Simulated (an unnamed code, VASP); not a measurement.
# Timings for K2NaYF6: PBE and more

The system is a crystal of composition K2NaYF6.

Cell: 10 atoms, space group Fm-3m, edges of 6.305 Å, angles of 60°, 17.72 Å³ per atom. Single points with forces and stress, run with the unnamed code. Settings: a 6×6×6 k mesh; no spin polarisation.
- PBE (plane waves to 420 eV with PAW; also populations): 7.4 s on 2 threads of an AMD EPYC (Zen 3); gap 6.25 eV, pressure −0.6 GPa, largest force 0.149 eV/Å
- r²SCAN (plane waves to 500 eV with PAW; also Bader charges and fields on a grid): 36 s on 2 threads of an Arm Neoverse V1; gap 7.05 eV, pressure −2.7 GPa, largest force 0.173 eV/Å

No cost ratio is given, since the runs differ in hardware and settings.

Another cell: 10 atoms, space group Fm-3m, edges of 6.192 Å, angles of 60°, 16.78 Å³ per atom. Single point with forces and stress, computed with VASP 6.6.1. Settings: plane waves to 520 eV with PAW (F, K_sv, Na_pv, Y_sv); a 2×2×2 k mesh; no spin polarisation; PBE0 (PRECFOCK = Fast) with 1 MPI rank on an Intel Xeon Platinum 8375C (Ice Lake). Result: gap 9.38 eV, pressure 5.5 GPa, largest force 1.896 eV/Å.

The forces show that the atoms are well away from equilibrium.

Each step of the PBE0 run was launched with `mpirun -np 1 vasp_std > vasp.out`.

Times are wall-clock times, each measured once on a shared host, where other jobs can slow it. The unnamed code was a development build of December 2026, and later builds may differ in speed. Gaps are read on the k mesh, which can miss the band edges. Results belong to these settings; their convergence is not shown here.
